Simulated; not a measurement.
# The cost of calculations on GaSiNH2O

GaSiNH2O (SMILES O[Si-]1[NH][Ga+]1) has 6 atoms, and is taken here as neutral and with spin multiplicity 1. A run at the r²SCAN-D4/def2-SVP level (88 basis functions) took 1.6 s, on 2 threads of an Arm Neoverse V2.

Neighbour distances include: Ga–Si 2.76 Å, Ga–N 1.94 Å, Si–O 1.67 Å, Si–N 1.71 Å. Single points, run with an electronic-structure code. Each run used 2 threads of an Arm Neoverse V2.
- r²SCAN-D4 (def2-SVP, 88 functions; no search from other starts): 1.6 s; energy −2345.03593 hartree, HOMO–LUMO gap 3.35 eV
- HF (STO-3G, 39 functions): 0.56 s; energy −2315.19116 hartree

No ratio is drawn from the two times, since the runs differ in settings.

The r²SCAN-D4/def2-SVP run was launched with `dft run input.yaml --threads 2 --pin off --max-ram 4350MiB --events-out events.jsonl --progress --plain --runs-dir runs`.

Times are wall-clock times, each measured once on a shared host, where other jobs can slow it. The program was a development build of December 2026, and later builds may differ in speed. Unless noted, its times include a search for a lower state from other starts. The results hold for the settings shown, and need not be converged.
